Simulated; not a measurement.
# Timings for ZrZnF6: PBEsol and r²SCAN

The system is a crystal of composition ZrZnF6. A relaxation of cell and atoms at the r²SCAN+rVV10 level (8 atoms, 6×6×6 k mesh) took 4.4 min, on 4 threads of an Intel Xeon Platinum 8259CL (Cascade Lake). Every run below took under five minutes.

Starting cell: 8 atoms, space group R-3, edges of 5.651, 5.651 and 5.682 Å, angles of 60.2°, 90° and 60°, 16.08 Å³ per atom. Relaxation of cell and atoms, run with an electronic-structure code. Further output: fields on a grid. Settings: plane waves to 500 eV with PAW; a 6×6×6 k mesh; no spin polarisation. r²SCAN+rVV10 took 4.4 min on 4 threads of an Intel Xeon Platinum 8259CL (Cascade Lake). Result: relaxed volume 13.42 Å³/atom, gap 6.49 eV.

Starting cell: 8 atoms, space group P-1, edges of 5.433, 5.540 and 5.789 Å, angles of 62.5°, 89.8° and 61.6°, 16.35 Å³ per atom. Relaxation of cell and atoms, computed with an electronic-structure code. Further output: fields on a grid. Settings: plane waves to 420 eV with PAW; a 4×6×4 k mesh; no spin polarisation. PBEsol took 79 s on 4 threads of an Intel Xeon Platinum 8259CL (Cascade Lake). Result: relaxed volume 16.08 Å³/atom, gap 6.31 eV.

The r²SCAN+rVV10 run was launched with `dft run input.yaml --threads 4 --pin off --max-ram 4608MiB --backend cpu --events-out ev --progress --plain --runs-dir out`.

Times are wall-clock times, each measured once on a host shared with other jobs, which makes it rough. The program was a development build of December 2026, and later builds may differ in speed. Gaps are read on the k mesh, which can miss the band edges. The results hold for the settings shown, and need not be converged.
